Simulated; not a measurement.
# The cost of calculations on Zn27HS27

The system is a supercell of composition Zn27HS27. A run at the HSE06 level (55 atoms, 1×1×1 shifted k mesh) took 28 s, on one NVIDIA H100 GPU and 2 threads of an AMD EPYC 7R13 (Zen 3).

Cell: 55 atoms, edges of 11.548 Å, angles of 60°, 19.80 Å³ per atom. Single points with forces, computed with an electronic-structure code. Settings: spin-polarised; total moment held. Each run used one NVIDIA H100 GPU and 2 threads of an AMD EPYC 7R13 (Zen 3).

| Method | Basis | k mesh | Gap (eV) | Largest force (eV/Å) | Net moment (μB) | Wall time |
| --- | --- | --- | --- | --- | --- | --- |
| PBE | PAW (an earlier set), 420 eV | 2×2×2 shifted | 1.29 | 0.064 | 1.00 | 6.8 s |
| r²SCAN | PAW (an earlier set), 500 eV | 1×1×1 shifted | 1.87 | 0.055 | 1.00 | 5.2 s |
| HSE06 | PAW (an earlier set), 420 eV | 1×1×1 shifted | – | 0.091 | – | 28 s |

No ratio to PBE is drawn for r²SCAN or HSE06, since the runs differ in settings. At one k point in this cell, the results of HSE06 may be off.

Times are wall-clock times, each measured once on a shared host, where other jobs can slow it. Other jobs may have used the GPU too. The program was a development build of December 2026, and later builds may differ in speed. With spin, its times can include a search for a lower state. Gaps lie between the cell's highest filled and lowest empty level on the k mesh. The results hold for the settings shown, and need not be converged.
